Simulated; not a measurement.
# ZnGaSiHF at 3 levels of theory: results, times and hardware

ZnGaSiHF has 5 atoms, and is taken here as neutral and with spin multiplicity 2. A run at the CCSD(T)/def2-SVP level (100 basis functions) needed 59 s, on 2 threads of an Arm Neoverse V2. Every run below took under a minute.

Neighbour distances include: Zn–Ga 2.90 Å, Ga–Si 2.61 Å, Zn–Si 2.41 Å, Ga–F 1.97 Å. Single points, computed with an electronic-structure code. Settings: unrestricted. Each one ran with 2 threads of an Arm Neoverse V2.
- PBE0 (def2-TZVPD, 197 functions; also forces): 23 s; energy −4093.52964 hartree, dipole 1.29 D
- MP2 (def2-TZVPP, 199 functions; 20 frozen orbitals): 33 s; energy −4091.43809 hartree, correlation energy −1.38473 hartree
- CCSD(T) (def2-SVP, 100 functions; 20 frozen orbitals): 59 s; energy −4090.18695 hartree, correlation energy −0.85293 hartree

No ratio to PBE0/def2-TZVPD is drawn for MP2/def2-TZVPP or CCSD(T)/def2-SVP, since the runs differ in settings. ⟨S²⟩ of the unrestricted determinant reaches 1.13, against 0.75 for a pure spin state.

The CCSD(T)/def2-SVP run was launched with `dft run input.yaml --threads 2 --pin off --max-ram 4350MiB --events-out events.jsonl --progress --plain --runs-dir runs`.

Times are wall-clock times, each measured once on a shared host, where other jobs can slow it. The times of the program are those of a development build of December 2026. Unless noted, its times include a search for a lower state from other starts. The results hold for the settings shown, and need not be converged.
